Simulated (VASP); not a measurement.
Timings for AuI3: PBE, r²SCAN and more

The system is a crystal of composition AuI3. A run at the r²SCAN level (4 atoms, 6×6×6 k mesh) took 4.8 min in VASP, with 1 MPI rank on an Intel Xeon Platinum 8481C (Sapphire Rapids). Every run below took under five minutes.

Cell: 4 atoms, space group Pm-3m, edges of 5.693 Å, angles of 90°, 46.13 Å³ per atom. Single points, run with VASP 6.6.1. Settings: plane waves to 520 eV with PAW (Au, I); a 6×6×6 k mesh; no spin polarisation.

Method  Gap (eV)  Pressure (GPa)  Wall time  Hardware                                                 Notes
PBE     none      −0.1            34 s       1 MPI rank, Intel Xeon 6975P-C (Granite Rapids)
PBEsol  none      −1.7            35 s       1 MPI rank, Intel Xeon 6975P-C (Granite Rapids)
r²SCAN  none      −0.7            4.8 min    1 MPI rank, Intel Xeon Platinum 8481C (Sapphire Rapids)  also fields on a grid

No ratio to PBE is drawn for r²SCAN, since the runs differ in hardware and settings. The time of r²SCAN includes a first step with PBE, which took 56 s.

Each step of the r²SCAN run was launched with:
    mpirun -np 1 vasp_std > vasp.out

Times are wall-clock times, each measured once on a shared host, where other jobs can slow it. The results hold for the settings shown, and need not be converged.
